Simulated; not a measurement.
# Ca5Si2N6 at 2 levels of theory: results, times and hardware

The system is a periodic cell of composition Ca5Si2N6. A run at the r²SCAN level (26 atoms, 6×6×3 k mesh) needed 4.2 min, on 1 thread of an Intel Xeon Platinum 8259CL (Cascade Lake). Every run below took under five minutes.

Cell: 26 atoms, space group C2/c, edges of 5.760, 5.760 and 12.726 Å, angles of 98.7°, 98.7° and 63.2°, 14.27 Å³ per atom. Single points with forces and stress, computed with an electronic-structure code. Settings: no spin polarisation.

| Method | Basis | k mesh | Gap (eV) | Pressure (GPa) | Largest force (eV/Å) | Wall time | Hardware | Notes |
| --- | --- | --- | --- | --- | --- | --- | --- | --- |
| PBE | PAW, 420 eV | 4×4×2 | 2.22 | 1.8 | 0.362 | 3.4 s | 4 threads, AMD EPYC 9R45 (Zen 5) |  |
| r²SCAN | PAW, 500 eV | 6×6×3 | 2.63 | −0.7 | 0.046 | 4.2 min | 1 thread, Intel Xeon Platinum 8259CL (Cascade Lake) | also populations and field gradients |

No ratio is drawn from the two times, since the runs differ in hardware and settings.

The r²SCAN run was launched with `dft run input.yaml --threads 1 --pin off --max-ram 2560MiB --backend cpu --events-out ev --progress --plain --runs-dir out`.

Each time is the wall time of a single run on a shared host, where other jobs can slow it. The times of the program are those of a development build of December 2026. Gaps are read on the k mesh, which can miss the band edges. Results belong to these settings; their convergence is not shown here.
